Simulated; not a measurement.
# How long does CCSD(T) take for NbHO2Cl2?

NbHO2Cl2 (SMILES [O]=[Nb]([OH])([Cl])[Cl]) has 6 atoms, and is taken here as neutral and with spin multiplicity 1. A run at the CCSD(T)/def2-TZVPP level (216 basis functions) finished in 38 s, on 4 threads of an Intel Xeon 6975P-C (Granite Rapids). Every run below took under a minute.

Neighbour distances: Nb–Cl 2.29 Å, Nb–O 1.68 to 1.87 Å, O–H 0.96 Å. Single points, run with an electronic-structure code. Settings: core potential. Each one ran with 4 threads of an Intel Xeon 6975P-C (Granite Rapids).

| Method | Basis | Energy (hartree) | Correlation energy (hartree) | HOMO–LUMO gap (eV) | Dipole (D) | Wall time | Notes |
| --- | --- | --- | --- | --- | --- | --- | --- |
| BLYP-D4 | def2-TZVPP (216 functions) | −1128.78302 | – | 4.68 | – | 1.1 s |  |
| revPBE-D4 | def2-TZVPP (216 functions) | −1128.66016 | – | 4.76 | – | 1.1 s |  |
| B97M-V | def2-TZVPP (216 functions) | −1128.53072 | – | 5.29 | – | 3.8 s |  |
| r²SCAN-D4 | def2-TZVPP (216 functions) | −1128.71386 | – | 5.18 | 2.44 | 2.2 s | also forces |
| CAM-B3LYP-D4 | def2-TZVPP (216 functions) | −1128.73908 | – | 9.32 | – | 1.9 s |  |
| HSE06-D4 | def2-TZVPP (216 functions) | −1128.30674 | – | 6.13 | – | 1.9 s |  |
| PBE0-D4 | def2-TZVPP (216 functions) | −1128.32930 | – | 6.91 | – | 1.4 s |  |
| PBE-QIDH | def2-TZVPP (216 functions) | −1128.08121 | – | – | – | 2.8 s | 12 frozen orbitals |
| MP2 | def2-QZVPP (365 functions) | −1127.51416 | −1.46021 | – | – | 7.0 s | 12 frozen orbitals |
| RPA@PBE | def2-TZVPP (216 functions) | −1127.90957 | −1.97984 | – | – | 2.5 s | 12 frozen orbitals |
| CCSD(T) | def2-TZVPP (216 functions) | −1127.40819 | −1.39141 | – | – | 38 s | 12 frozen orbitals |

At the same numerical settings on the same kind of machine, PBE-QIDH/def2-TZVPP took about 2.6 times as long as BLYP-D4/def2-TZVPP, RPA@PBE/def2-TZVPP about 2.2 times and CCSD(T)/def2-TZVPP about 35 times. No ratio to BLYP-D4/def2-TZVPP is drawn for r²SCAN-D4/def2-TZVPP or MP2/def2-QZVPP, since the runs differ in settings.

The CCSD(T)/def2-TZVPP run was launched with `dft run in.yaml --threads 4 --pin off --events-out ev --progress --plain --max-ram 10444MiB`.

Times are wall-clock times, each measured once on a shared host, where other jobs can slow it. The times of the program are those of a development build of December 2026. Unless noted, its times include a search for a lower state from other starts. Results belong to these settings; their convergence is not shown here.
